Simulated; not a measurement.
# The cost of calculations on CaNH

The system is a crystal of composition CaNH. A relaxation of cell and atoms at the r²SCAN+rVV10 level (6 atoms, 8×8×8 k mesh) finished in 64 s, on 2 threads of an AMD EPYC 7R13 (Zen 3).

Starting cell: 6 atoms, space group R-3m, edges of 7.522 Å, angles of 26.8°, 12.71 Å³ per atom. Relaxation of cell and atoms, run with an electronic-structure code. Further output: fields on a grid. Settings: plane waves to 500 eV with PAW; an 8×8×8 k mesh; no spin polarisation. r²SCAN+rVV10 took 64 s on 2 threads of an AMD EPYC 7R13 (Zen 3). Result: relaxed volume 12.95 Å³/atom, gap 0.81 eV.

Starting cell: 6 atoms, space group R-3m, edges of 6.436 Å, angles of 33.1°, 11.78 Å³ per atom. Relaxation of cell and atoms, computed with an electronic-structure code. Further output: fields on a grid. Settings: plane waves to 420 eV with PAW; a 6×6×6 k mesh; no spin polarisation. PBEsol took 26 s on 2 threads of an AMD EPYC 7R13 (Zen 3). Result: relaxed volume 12.71 Å³/atom, gap 0.02 eV.

The r²SCAN+rVV10 run was launched with `dft run input.yaml --threads 2 --pin off --max-ram 29491MiB --backend cpu --events-out ev --progress --plain --runs-dir out`.

Each time is the wall time of a single run on a host shared with other jobs, which makes it rough. The program was a development build of December 2026, and later builds may differ in speed. Gaps are read on the k mesh, which can miss the band edges. Results belong to these settings; their convergence is not shown here.
